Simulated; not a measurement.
# C3H9NOZn: results and run times by method

C3H9NOZn (SMILES CC(C)[O][Zn][NH2]) has 15 atoms, and is taken here as neutral and with spin multiplicity 1. A run at the CCSD(T)/def2-SVP level (146 basis functions) finished in 38 s, on 4 threads of an Arm Neoverse V2. Every run below took under a minute.

Neighbour distances include: Zn–O 1.77 Å, Zn–N 1.81 Å, C–O 1.40 Å, C–C 1.52 Å. Single points, run with an electronic-structure code. Each one ran with 4 threads of an Arm Neoverse V2.

| Method | Basis | Energy (hartree) | Correlation energy (hartree) | HOMO–LUMO gap (eV) | Dipole (D) | Wall time | Notes |
| --- | --- | --- | --- | --- | --- | --- | --- |
| BLYP-D4 | def2-TZVPP (345 functions) | −2029.24420 | – | 4.25 | – | 4.6 s |  |
| revPBE-D4 | def2-TZVPP (345 functions) | −2029.06862 | – | 4.37 | – | 4.6 s |  |
| B97M-V | def2-TZVPP (345 functions) | −2028.85128 | – | 4.68 | – | 22 s |  |
| r²SCAN-D4 | def2-TZVPP (345 functions) | −2029.08465 | – | 4.93 | 1.90 | 12 s | also forces |
| HSE06-D4 | def2-TZVPP (345 functions) | −2028.68689 | – | 5.77 | – | 9.0 s |  |
| PBE0-D4 | def2-TZVPP (345 functions) | −2028.70290 | – | 6.54 | – | 8.5 s |  |
| r²SCAN0-D4 | def2-TZVPP (345 functions) | −2029.01521 | – | 6.94 | – | 13 s |  |
| B2PLYP | def2-TZVPP (345 functions) | −2028.75130 | – | – | – | 15 s | 14 frozen orbitals |
| MP2 | def2-TZVPP (345 functions) | −2027.57355 | −1.49870 | – | – | 11 s | 14 frozen orbitals |
| RPA@PBE | def2-TZVPP (345 functions) | −2028.21695 | −2.23664 | – | – | 17 s | 14 frozen orbitals |
| CCSD(T) | def2-SVP (146 functions) | −2026.70099 | −1.16305 | – | – | 38 s | 14 frozen orbitals |

On like hardware and at like settings, B2PLYP/def2-TZVPP took about 3.3 times as long as BLYP-D4/def2-TZVPP, MP2/def2-TZVPP about 2.4 times and RPA@PBE/def2-TZVPP about 3.6 times. No ratio to BLYP-D4/def2-TZVPP is drawn for r²SCAN-D4/def2-TZVPP or CCSD(T)/def2-SVP, since the runs differ in settings.

The CCSD(T)/def2-SVP run was launched with `dft run in.yaml --threads 4 --pin off --events-out ev --progress --plain --max-ram 11315MiB`.

Each time is the wall time of a single run on a shared host, where other jobs can slow it. The program was a development build of December 2026, and later builds may differ in speed. Unless noted, its times include a search for a lower state from other starts. Results belong to these settings; their convergence is not shown here.
